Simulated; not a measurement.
# Timings for CH3AlLiN: r²SCAN, CCSD(T) and more

CH3AlLiN (SMILES [Li][C]#[N+][AlH3-]) has 7 atoms, and is taken here as neutral and with spin multiplicity 1. A run at the CCSD(T)/def2-TZVPP level (165 basis functions) finished in 15 s, on 2 threads of an Arm Neoverse V2. Every run below took under a minute.

Neighbour distances: Al–N 1.99 Å, C–N 1.16 Å, Li–C 1.95 Å, Al–H 1.61 Å. Single points, run with an electronic-structure code. Each run used 2 threads of an Arm Neoverse V2.

| Method | Basis | Energy (hartree) | Correlation energy (hartree) | HOMO–LUMO gap (eV) | Dipole (D) | Wall time | Notes |
| --- | --- | --- | --- | --- | --- | --- | --- |
| PBE0 | def2-TZVPD (161 functions) | −344.40754 | – | 4.39 | 14.47 | 2.2 s | also forces |
| CCSD(T) | def2-TZVPP (165 functions) | −344.02501 | −0.52372 | – | – | 15 s | 7 frozen orbitals |

No cost ratio is given, since the runs differ in settings.

Another geometry was used too. Neighbour distances: Al–N 1.96 Å, C–N 1.15 Å, Li–C 1.92 Å, Al–H 1.58 Å. Single point, run with an electronic-structure code. Settings: def2-SVP (70 functions); no search from other starts. r²SCAN-D4 took 0.95 s on 2 threads of an Arm Neoverse V2. Result: energy −344.37462 hartree.

The CCSD(T)/def2-TZVPP run was launched with `dft run input.yaml --threads 2 --pin off --max-ram 4350MiB --events-out events.jsonl --progress --plain --runs-dir runs`.

Each time is the wall time of a single run on a shared host, where other jobs can slow it. The program was a development build of December 2026, and later builds may differ in speed. Unless noted, its times include a search for a lower state from other starts. Results belong to these settings; their convergence is not shown here.
